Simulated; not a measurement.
# Timings for C4H3BN2O: r²SCAN, CCSD(T) and more

C4H3BN2O (SMILES Bc1nc(C#N)co1) has 11 atoms, and is taken here as neutral and with spin multiplicity 1. A run at the CCSD(T)/def2-SVP level (127 basis functions) finished in 63 s, on 2 threads of an AMD EPYC (Zen 3). Every run below took under five minutes.

Neighbour distances include: C–O 1.33 to 1.39 Å, C–N 1.16 to 1.37 Å, C–C 1.38 to 1.43 Å, B–C 1.54 Å. Single points, computed with an electronic-structure code. Each one ran with 2 threads of an AMD EPYC (Zen 3).
- MP2 (def2-TZVPP, 290 functions; 8 frozen orbitals): 26 s; energy −363.06710 hartree, correlation energy −1.31784 hartree
- CCSD(T) (def2-SVP, 127 functions; 8 frozen orbitals): 63 s; energy −362.48689 hartree, correlation energy −1.15417 hartree

No cost ratio is given, since the runs differ in settings.

Another geometry was used too. Neighbour distances include: C–O 1.32 to 1.37 Å, C–N 1.14 to 1.36 Å, C–C 1.38 to 1.41 Å, B–C 1.54 Å. Single point, run with an electronic-structure code. Settings: def2-SVP (127 functions); no search from other starts. r²SCAN-D4 took 5.4 s on 2 threads of an AMD EPYC (Zen 3). Result: energy −363.27240 hartree, HOMO–LUMO gap 3.81 eV.

The CCSD(T)/def2-SVP run was launched with `dft run input.yaml --threads 2 --pin off --max-ram 5220MiB --events-out events.jsonl --progress --plain --runs-dir runs`.

Times are wall-clock times, each measured once on a shared host, where other jobs can slow it. The program was a development build of December 2026, and later builds may differ in speed. Unless noted, its times include a search for a lower state from other starts. Results belong to these settings; their convergence is not shown here.
